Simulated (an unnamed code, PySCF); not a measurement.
The cost of calculations on C8H23N3Si

C8H23N3Si has 35 atoms, and is taken here as neutral and with spin multiplicity 1. A run at the CCSD(T)/def2-SVP level (287 basis functions) took 21 s in the unnamed code, on one NVIDIA H100 GPU and 2 threads of an AMD EPYC 7R13 (Zen 3), building on an earlier run.

Neighbour distances include: Si–N 1.75 to 1.76 Å, Si–C 1.90 Å, C–N 1.45 Å, C–C 1.54 Å. Single points, computed with the unnamed code. Settings: no search from other starts. Each run used one NVIDIA H100 GPU and 2 threads of an AMD EPYC 7R13 (Zen 3).

Method     Basis                      Energy (hartree)  Correlation energy (hartree)  HOMO–LUMO gap (eV)  Dipole (D)  Wall time  Notes
PBE-D4     def2-TZVP (516 functions)  −771.91945        –                             4.60                0.16        4.8 s      density fitting; started from an earlier run; also forces
revPBE-D4  def2-TZVP (516 functions)  −772.57215        –                             4.69                –           2.9 s      density fitting; started from an earlier run
r²SCAN-D4  def2-TZVP (516 functions)  −772.38177        –                             5.39                –           4.4 s      density fitting; started from an earlier run
HF         6-31G (158 functions)      −768.37553        –                             14.27               –           2.9 s
B3LYP-D4   def2-TZVP (516 functions)  −772.78569        –                             6.17                –           3.5 s      density fitting; started from an earlier run
PBE0       def2-SVPD (428 functions)  −771.39076        –                             –                   0.17        3.5 s      density fitting; also forces
ωB97X-V    def2-TZVP (516 functions)  −772.51953        –                             10.84               –           6.5 s      density fitting; started from an earlier run
MP2        def2-TZVP (516 functions)  −770.96005        −2.11794                      –                   –           4.2 s      16 frozen orbitals; started from an earlier run
RPA@PBE    def2-TZVP (516 functions)  −772.21588        −3.50172                      –                   –           7.5 s      16 frozen orbitals; started from an earlier run
CCSD(T)    def2-SVP (287 functions)   −770.19367        −1.97408                      –                   –           21 s       16 frozen orbitals; started from an earlier run

No ratio to PBE-D4/def2-TZVP is drawn for the higher levels, since the runs differ in settings.

Another geometry was used too. Neighbour distances include: Si–N 1.74 Å, Si–C 1.89 Å, C–N 1.44 Å, C–C 1.53 Å. NMR calculations, run with PySCF 2.14.0 (with in-house routines). Settings: pcSseg-1 (326 functions); density fitting. Each run used 2 threads of an Intel Xeon 6975P-C (Granite Rapids).

Method  Mean C shielding (ppm)  Mean H shielding (ppm)  HOMO–LUMO gap (eV)  Notes
KT2     151.0                   28.99                   4.71
PBE0    153.6                   29.22                   6.88                also fields on a grid

The CCSD(T)/def2-SVP run was launched with:
    dft run in.yaml --threads 2 --pin off --events-out ev --progress --plain --max-ram 22528MiB --backend cuda --devices 0, --max-vram 18GiB

Times are wall-clock times, each measured once on a shared host, where other jobs can slow it. Other jobs may have used the GPU too. The times of the unnamed code are those of a development build of December 2026. The results hold for the settings shown, and need not be converged.
